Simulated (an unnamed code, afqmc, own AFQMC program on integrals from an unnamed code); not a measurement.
# The cost of calculations on SiH2Br

SiH2Br has 4 atoms, and is taken here as neutral and with spin multiplicity 2. A run at the CCSDT(Q)/cc-pVDZ level (55 basis functions) finished in 48 s in the unnamed code, on 1 thread of an Arm Neoverse V1.

Neighbour distances: Br–H 1.54 Å, Si–H 1.53 Å. No bond of normal length joins HBr and SiH, which come within 2.13 Å. The geometry need not be a minimum. Single points, computed with the unnamed code.

| Method | Basis | Energy (hartree) | Correlation energy (hartree) | Wall time | Hardware | Notes |
| --- | --- | --- | --- | --- | --- | --- |
| PBE | cc-pVDZ (55 functions) | −2864.17580 | – | 8.5 s | 1 thread, Arm Neoverse V1 | unrestricted |
| revPBE | cc-pVDZ (55 functions) | −2864.43942 | – | 8.5 s | 1 thread, Arm Neoverse V1 | unrestricted |
| r²SCAN | cc-pVDZ (55 functions) | −2864.66739 | – | 12 s | 1 thread, Arm Neoverse V1 | unrestricted |
| HF | cc-pVDZ (55 functions) | −2862.38849 | – | 4.5 s | 1 thread, Arm Neoverse V1 | unrestricted |
| B3LYP | cc-pVDZ (55 functions) | −2864.76777 | – | 7.0 s | 1 thread, Arm Neoverse V1 | unrestricted |
| PBE0 | cc-pVDZ (55 functions) | −2864.29224 | – | 5.5 s | 1 thread, Arm Neoverse V1 | unrestricted |
| ωB97M-V | cc-pVDZ (55 functions) | −2864.53935 | – | 19 s | 1 thread, Arm Neoverse V1 | unrestricted |
| B2PLYP | cc-pVDZ (55 functions) | −2864.15058 | – | 3.9 s | 1 thread, Arm Neoverse V1 | 19 frozen orbitals; unrestricted |
| RPA@PBE | cc-pVDZ (55 functions) | −2862.74237 | −0.37599 | 15 s | 1 thread, Arm Neoverse V1 | 19 frozen orbitals; unrestricted |
| MRCISD+Q(3,3) | cc-pVDZ (55 functions) | −2862.62874 | – | 9.5 s | 1 thread, Arm Neoverse V1 | frozen core; restricted open-shell |
| CCSD(T) | cc-pVDZ (55 functions) | −2862.62860 | −0.24011 | 16 s | 1 thread, Arm Neoverse V1 | 19 frozen orbitals; unrestricted |
| CCSD(T) | cc-pVTZ (105 functions) | −2862.79214 | −0.32162 | 5.5 s | 1 × NVIDIA H100 + 2 threads, AMD EPYC 7R13 (Zen 3) | 19 frozen orbitals; restricted open-shell; also forces |
| CCSDT(Q) | cc-pVDZ (55 functions) | −2862.62985 | −0.24136 | 48 s | 1 thread, Arm Neoverse V1 | 19 frozen orbitals; unrestricted |
| full CI | STO-3G (29 functions) | −2831.34553 | – | 1.8 s | 1 thread, Arm Neoverse V1 | 19 frozen orbitals; restricted open-shell; also forces |

No ratio to PBE/cc-pVDZ is drawn for the higher levels, because of different hardware or settings or searches for a lower state. CCSDT(Q)/cc-pVDZ lies 1.25 millihartree below CCSD(T)/cc-pVDZ.

Another geometry was used too. Neighbour distances: Br–H 1.65 Å, Si–H 1.53 Å. No bond of normal length joins HBr and SiH, which come within 2.02 Å. The geometry need not be a minimum. Single point, computed with afqmc (an in-house AFQMC program). Settings: cc-pVTZ (105 functions); unrestricted; 13 correlated electrons; integrals made beforehand; AFQMC/HF (phaseless, with the HF trial state; statistical error 0.96 millihartree). Result: energy −2862.78707 hartree.

Another geometry was used too. Neighbour distances: Si–H 1.53 to 1.67 Å. No bond of normal length joins Br and SiH2, which come within 2.00 Å. The geometry need not be a minimum. Single points, computed with the unnamed code.

| Method | Basis | Energy (hartree) | Correlation energy (hartree) | Wall time | Hardware | Notes |
| --- | --- | --- | --- | --- | --- | --- |
| PBE | cc-pVTZ (105 functions) | −2864.25598 | – | 3.6 s | 1 × NVIDIA H100 + 2 threads, AMD EPYC 7R13 (Zen 3) | unrestricted |
| MP2 | def2-SVP (60 functions) | −2862.30072 | −0.31264 | 12 s | 1 thread, Arm Neoverse V1 | 14 frozen orbitals; restricted open-shell; also forces |

No cost ratio is given, since the runs differ in hardware and settings.

The CCSDT(Q)/cc-pVDZ run was launched with `dft run in.yaml --threads 1 --pin off --events-out ev --progress --plain --max-ram 2393MiB`.

Each time is the wall time of a single run on a host shared with other jobs, which makes it rough. Other jobs may have used the GPU too. The unnamed code was a development build of December 2026, and later builds may differ in speed. Unless noted, its times include a search for a lower state from other starts. The results hold for the settings shown, and need not be converged.
